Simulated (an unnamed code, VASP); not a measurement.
# AlBBi2: results and run times by method

The system is a crystal of composition AlBBi2. A relaxation of cell and atoms at the r²SCAN level (4 atoms, 12×12×6 k mesh) finished in 4.7 min in the unnamed code, on 1 thread of an Arm Neoverse V1.

Starting cell: 4 atoms, space group P3m1, edges of 4.175, 4.175 and 7.027 Å, angles of 90°, 90° and 120°, 26.52 Å³ per atom. Relaxation of cell and atoms, computed with the unnamed code. Further output: fields on a grid. Settings: plane waves to 500 eV with PAW; a 12×12×6 k mesh; no spin polarisation. r²SCAN took 4.7 min on 1 thread of an Arm Neoverse V1. Result: relaxed volume 26.52 Å³/atom, no gap.

Starting cell: 4 atoms, space group P3m1, edges of 4.091, 4.091 and 6.972 Å, angles of 90°, 90° and 120°, 25.26 Å³ per atom. Relaxation of cell and atoms, run with VASP 6.6.1. Settings: plane waves to 500 eV with PAW (Al, B, Bi_d); a 12×12×6 k mesh; no spin polarisation; LDA. Result: relaxed volume 25.32 Å³/atom, no gap.

The r²SCAN run was launched with `dft run input.yaml --threads 1 --pin off --max-ram 2560MiB --backend cpu --events-out ev --progress --plain --runs-dir out`.

Each time is the wall time of a single run on a host shared with other jobs, which makes it rough. The unnamed code was a development build of December 2026, and later builds may differ in speed. Results belong to these settings; their convergence is not shown here.
